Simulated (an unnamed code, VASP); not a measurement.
# How long does HSE06 take for LiVO3?

The system is a crystal of composition LiVO3. A run at the HSE06 level (5 atoms, 4×4×4 k mesh) needed 9.7 s in the unnamed code, on one NVIDIA H100 GPU and 2 threads of an AMD EPYC 7R13 (Zen 3).

Cell: 5 atoms, space group Pm-3m, edges of 3.687 Å, angles of 90°, 10.02 Å³ per atom. Single points with forces and stress, computed with the unnamed code. Settings: no spin polarisation.
- PBE (plane waves to 420 eV with PAW; 8×8×8 mesh; also bands on a path): 1.4 s on 2 threads of an AMD EPYC 7R13 (Zen 3); gap 0.06 eV, pressure 4.9 GPa
- r²SCAN (plane waves to 500 eV with PAW; 6×6×6 mesh): 2.8 s on 2 threads of an Arm Neoverse V1; gap 0.23 eV, pressure 0.0 GPa
- HSE06 (plane waves to 420 eV with PAW; 4×4×4 mesh; also bands on a path): 9.7 s on one NVIDIA H100 GPU and 2 threads of an AMD EPYC 7R13 (Zen 3); gap 0.97 eV, pressure −4.0 GPa
- PBE0 (plane waves to 420 eV with PAW; 4×4×4 mesh; also bands on a path): 8.7 s on one NVIDIA H100 GPU and 2 threads of an AMD EPYC 7R13 (Zen 3); gap 1.68 eV, pressure −4.2 GPa

No ratio to PBE is drawn for r²SCAN, HSE06 or PBE0, since the runs differ in hardware and settings.

Starting cell: 5 atoms, space group Pm-3m, edges of 3.717 Å, angles of 90°, 10.27 Å³ per atom. Relaxation of cell and atoms, run with VASP 6.6.1. Settings: plane waves to 830 eV with PAW (Li_sv, O, V_sv); a 6×6×6 k mesh; no spin polarisation; r²SCAN. Result: relaxed volume 10.05 Å³/atom, gap 0.23 eV.

r²SCAN includes a first relaxation with PBE.

Each step of the r²SCAN (VASP) run was launched with `mpirun -np 1 vasp_std > vasp.out`.

Each time is the wall time of a single run on a shared host, where other jobs can slow it. Other jobs may have used the GPU too. The unnamed code was a development build of December 2026, and later builds may differ in speed. Gaps are read on the k mesh, which can miss the band edges. Results belong to these settings; their convergence is not shown here.
